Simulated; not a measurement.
CH5B2Si: results and run times by method

CH5B2Si has 9 atoms, and is taken here with a charge of +1 and with spin multiplicity 1. A run at the CCSD(T)/def2-TZVPP level (205 basis functions) finished in 76 s, on 2 threads of an Arm Neoverse V1.

Neighbour distances include: Si–C 1.81 Å, B–Si 2.00 Å, B–C 1.60 Å, Si–H 1.48 Å. Single points, computed with an electronic-structure code. Settings: def2-TZVPP (205 functions). Each one ran with 2 threads of an Arm Neoverse V1.

Method     Energy (hartree)  Correlation energy (hartree)  HOMO–LUMO gap (eV)  Wall time  Notes
PBE-D4     −379.58475        –                             –                   3.8 s
r²SCAN-D4  −379.78282        –                             –                   6.1 s
B3LYP-D4   −379.92037        –                             –                   4.9 s
PBE0-D4    −379.62880        –                             2.85                5.5 s
ωB97M-V    −379.80279        –                             –                   13 s
CCSD(T)    −379.20044        −0.50477                      –                   76 s       8 frozen orbitals

With matching settings and hardware, r²SCAN-D4 took about 1.6 times as long as PBE-D4, ωB97M-V about 3.4 times and CCSD(T) about 20 times.

The CCSD(T) run was launched with:
    dft run in.yaml --threads 2 --pin off --events-out ev --progress --plain --max-ram 4352MiB

Times are wall-clock times, each measured once on a host shared with other jobs, which makes it rough. The program was a development build of December 2026, and later builds may differ in speed. Unless noted, its times include a search for a lower state from other starts. Results belong to these settings; their convergence is not shown here.
